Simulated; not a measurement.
# The cost of calculations on C4H4O

C4H4O (SMILES C=CC=C=O) has 9 atoms, and is taken here as neutral and with spin multiplicity 1. A run at the MP2/def2-QZVPP level (400 basis functions) took 8.5 s, on 4 threads of an Intel Xeon 6975P-C (Granite Rapids).

Neighbour distances: C–O 1.16 Å, C–C 1.32 to 1.45 Å, C–H 1.08 to 1.09 Å. Single points, computed with an electronic-structure code. Each one ran with 4 threads of an Intel Xeon 6975P-C (Granite Rapids).

| Method | Basis | Energy (hartree) | Correlation energy (hartree) | Wall time | Notes |
| --- | --- | --- | --- | --- | --- |
| LDA | def2-TZVPP | −228.11914 | – | 0.68 s |  |
| PBE-D4 | def2-TZVPP | −229.82035 | – | 0.82 s |  |
| r²SCAN-D4 | def2-TZVPP | −229.96450 | – | 1.4 s |  |
| B3LYP-D4 | def2-TZVPP | −230.10866 | – | 1.1 s |  |
| PBE0-D4 | def2-SVP (90 functions) | −229.56628 | – | 0.49 s |  |
| ωB97M-V | def2-TZVPP | −230.00363 | – | 2.3 s |  |
| B2PLYP | def2-TZVPP | −229.90676 | – | 2.3 s | 5 frozen orbitals |
| MP2 | def2-QZVPP (400 functions) | −229.62011 | −0.90846 | 8.5 s | 5 frozen orbitals |
| CCSD(T) | def2-TZVPP | −229.61552 | −0.91387 | 19 s | 5 frozen orbitals |

At the same numerical settings on the same kind of machine, ωB97M-V/def2-TZVPP took about 1.6 times as long as r²SCAN-D4/def2-TZVPP, B2PLYP/def2-TZVPP about 1.6 times and CCSD(T)/def2-TZVPP about 14 times. No ratio to r²SCAN-D4/def2-TZVPP is drawn for PBE0-D4/def2-SVP or MP2/def2-QZVPP, since the runs differ in settings.

The MP2/def2-QZVPP run was launched with `dft run input.yaml --threads 4 --pin off --max-ram 10240MiB --backend cpu --events-out ev --progress --plain --runs-dir out`.

Times are wall-clock times, each measured once on a host shared with other jobs, which makes it rough. The times of the program are those of a development build of December 2026. Unless noted, its times include a search for a lower state from other starts. Results belong to these settings; their convergence is not shown here.
